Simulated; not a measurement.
# What r²SCAN and CCSD(T) cost for SnGeNH2F

SnGeNH2F has 6 atoms, and is taken here as neutral and with spin multiplicity 1. A run at the CCSD(T)/def2-SVP level (96 basis functions) finished in 18 s, on 1 thread of an Intel Xeon Platinum 8259CL (Cascade Lake). Every run below took under a minute.

Neighbour distances include: Sn–N 2.07 Å, Ge–F 1.77 Å, Ge–N 1.83 Å, Sn–H 1.79 Å. Single points, run with an electronic-structure code. Settings: core potential. Each run used 1 thread of an Intel Xeon Platinum 8259CL (Cascade Lake).
- PBE0 (def2-TZVPD, 205 functions; also forces): 15 s; energy −2446.81529 hartree, HOMO–LUMO gap 4.29 eV, dipole 2.83 D
- MP2 (def2-TZVPP, 188 functions; 15 frozen orbitals): 11 s; energy −2444.90081 hartree, correlation energy −1.00453 hartree
- CCSD(T) (def2-SVP, 96 functions; 15 frozen orbitals): 18 s; energy −2444.12452 hartree, correlation energy −0.70080 hartree

No ratio to PBE0/def2-TZVPD is drawn for MP2/def2-TZVPP or CCSD(T)/def2-SVP, since the runs differ in settings.

Another geometry was used too. Neighbour distances include: Sn–N 2.06 Å, Ge–F 1.85 Å, Ge–N 1.84 Å, Sn–H 1.83 Å. Single point, run with an electronic-structure code. Settings: def2-SVP (96 functions); no search from other starts; core potential. r²SCAN-D4 took 2.9 s on 1 thread of an Intel Xeon Platinum 8259CL (Cascade Lake). Result: energy −2446.76403 hartree, HOMO–LUMO gap 2.72 eV.

The CCSD(T)/def2-SVP run was launched with `dft run input.yaml --threads 1 --pin off --max-ram 2610MiB --events-out events.jsonl --progress --plain --runs-dir runs`.

Each time is the wall time of a single run on a shared host, where other jobs can slow it. The times of the program are those of a development build of December 2026. Unless noted, its times include a search for a lower state from other starts. The results hold for the settings shown, and need not be converged.
